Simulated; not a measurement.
# BaPdF4 at 2 levels of theory: results, times and hardware

The system is a crystal of composition BaPdF4. A relaxation of cell and atoms at the r²SCAN+rVV10 level (6 atoms, 6×6×6 k mesh) needed 76 s, on 2 threads of an Arm Neoverse V1. Every run below took under five minutes.

Starting cell: 6 atoms, space group R-3m, edges of 5.689 Å, angles of 46.2°, 14.60 Å³ per atom. Relaxation of cell and atoms, computed with an electronic-structure code. Settings: plane waves to 500 eV with PAW; a 6×6×6 k mesh; no spin polarisation. r²SCAN+rVV10 took 76 s on 2 threads of an Arm Neoverse V1. Result: relaxed volume 14.35 Å³/atom, gap 0.01 eV.

Starting cell: 6 atoms, space group R-3m, edges of 7.181 Å, angles of 34.3°, 17.46 Å³ per atom. Relaxation of cell and atoms, run with an electronic-structure code. Further output: fields on a grid. Settings: plane waves to 420 eV with PAW; a 6×6×6 k mesh; no spin polarisation. PBEsol took 2.0 min on 2 threads of an Arm Neoverse V1. Result: relaxed volume 14.60 Å³/atom, no gap.

The r²SCAN+rVV10 run was launched with `dft run input.yaml --threads 2 --pin off --max-ram 2211MiB --backend cpu --events-out ev --progress --plain --runs-dir out`.

Each time is the wall time of a single run on a host shared with other jobs, which makes it rough. The program was a development build of December 2026, and later builds may differ in speed. Gaps are read on the k mesh, which can miss the band edges. The results hold for the settings shown, and need not be converged.
